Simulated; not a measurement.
# How long does r²SCAN take for Y2FeB2N?

The system is a crystal of composition Y2FeB2N. A run at the r²SCAN level (6 atoms, 8×8×8 k mesh) took 93 s, on 1 thread of an Intel Xeon Platinum 8488C (Sapphire Rapids). Every run below took under five minutes.

Cell: 6 atoms, space group I4/mmm, edges of 5.000 Å, angles of 115.5°, 115.5° and 98.1°, 15.58 Å³ per atom. Single points with forces, stress and populations, computed with an electronic-structure code. Settings: an 8×8×8 k mesh; spin-polarised. Hardware for each run: 1 thread of an Intel Xeon Platinum 8488C (Sapphire Rapids).

| Method | Basis | Gap (eV) | Pressure (GPa) | Largest force (eV/Å) | Net moment (μB) | Wall time | Notes |
| --- | --- | --- | --- | --- | --- | --- | --- |
| PBE | PAW, 420 eV | none | 0.0 | 0.000 | 0.56 | 3.6 min | also bands on a path, DOS, Bader charges and fields on a grid |
| r²SCAN | PAW, 500 eV | none | 0.4 | 0.153 | 0.64 | 93 s |  |

No cost ratio is given, since the runs differ in settings.

The r²SCAN run was launched with `dft run input.yaml --threads 1 --pin off --max-ram 2560MiB --backend cpu --events-out ev --progress --plain --runs-dir out`.

Each time is the wall time of a single run on a shared host, where other jobs can slow it. The program was a development build of December 2026, and later builds may differ in speed. With spin, its times can include a search for a lower state. Some runs may not have reached the lowest state. Results belong to these settings; their convergence is not shown here.
